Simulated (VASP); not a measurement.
# The cost of calculations on YHf

The system is a crystal of composition YHf. A run at the r²SCAN level (8 atoms, 4×4×4 k mesh) finished in 19 min in VASP, with 1 MPI rank on an AMD EPYC (Zen 5).

Starting cell: 4 atoms, space group P4/mmm, edges of 4.780 Å, angles of 90°, 27.30 Å³ per atom. Relaxation of cell and atoms, computed with VASP 6.6.1. Settings: plane waves to 500 eV with PAW (Hf_pv, Y_sv); a 5×5×5 k mesh; no spin polarisation. LDA took 4.1 min with 1 MPI rank on an Intel Xeon Platinum 8481C (Sapphire Rapids). Result: relaxed volume 24.26 Å³/atom, no gap.

Another cell: 8 atoms, space group Imma, edges of 6.699 Å, angles of 60°, 26.57 Å³ per atom. Single point with forces and stress, run with VASP 6.6.1. Settings: plane waves to 550 eV with PAW (Hf_pv, Y_sv); a 4×4×4 k mesh; no spin polarisation. r²SCAN took 19 min with 1 MPI rank on an AMD EPYC (Zen 5). Result: no gap, pressure −0.2 GPa.

The time of r²SCAN includes a first step with PBE, which took 4.6 min.

Each step of the r²SCAN run was launched with `mpirun -np 1 vasp_std > vasp.out`.

Times are wall-clock times, each measured once on a host shared with other jobs, which makes it rough. The results hold for the settings shown, and need not be converged.
